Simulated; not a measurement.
The cost of calculations on MnO2

The system is a crystal of composition MnO2. A run at the r²SCAN level (12 atoms, 5×5×2 k mesh) took 82 s, on 2 threads of an Arm Neoverse V2. Every run below took under ten minutes.

Cell: 12 atoms, space group I4/m, edges of 7.085 Å, angles of 92.3°, 92.3° and 156.8°, 11.43 Å³ per atom. Single points with forces and stress, run with an electronic-structure code. Settings: spin-polarised.

Method  Basis        k mesh    Gap (eV)  Pressure (GPa)  Largest force (eV/Å)  Net moment (μB)  Wall time  Hardware
PBE     PAW, 420 eV  10×10×10  0.54      2.8             0.928                 0.00             2.8 min    4 threads, Arm Neoverse V2
PBEsol  PAW, 420 eV  10×10×10  0.43      −4.1            0.727                 0.00             2.7 min    4 threads, Arm Neoverse V2
r²SCAN  PAW, 600 eV  5×5×2     1.53      −0.8            0.803                 12.00            82 s       2 threads, Arm Neoverse V2

No ratio to PBE is drawn for r²SCAN, since the runs differ in hardware and settings. The forces show that the atoms are well away from equilibrium.

Starting cell: 12 atoms, space group I4/m, edges of 7.017 Å, angles of 92.4°, 92.4° and 156.6°, 11.22 Å³ per atom. Relaxation of cell and atoms, computed with an electronic-structure code. Further output: populations. Settings: plane waves to 500 eV with PAW; an 8×8×8 k mesh; spin-polarised; started from an earlier run. r²SCAN took 8.3 min on 8 threads of an Arm Neoverse N1. Result: relaxed volume 11.14 Å³/atom, gap 1.42 eV.

The r²SCAN (single point) run was launched with:
    dft run input.yaml --threads 2 --pin off --max-ram 5120MiB --backend cpu --events-out ev --progress --plain --runs-dir out

Times are wall-clock times, each measured once on a shared host, where other jobs can slow it. The program was a development build of December 2026, and later builds may differ in speed. With spin, its times can include a search for a lower state. Gaps are read on the k mesh, which can miss the band edges. Results belong to these settings; their convergence is not shown here.
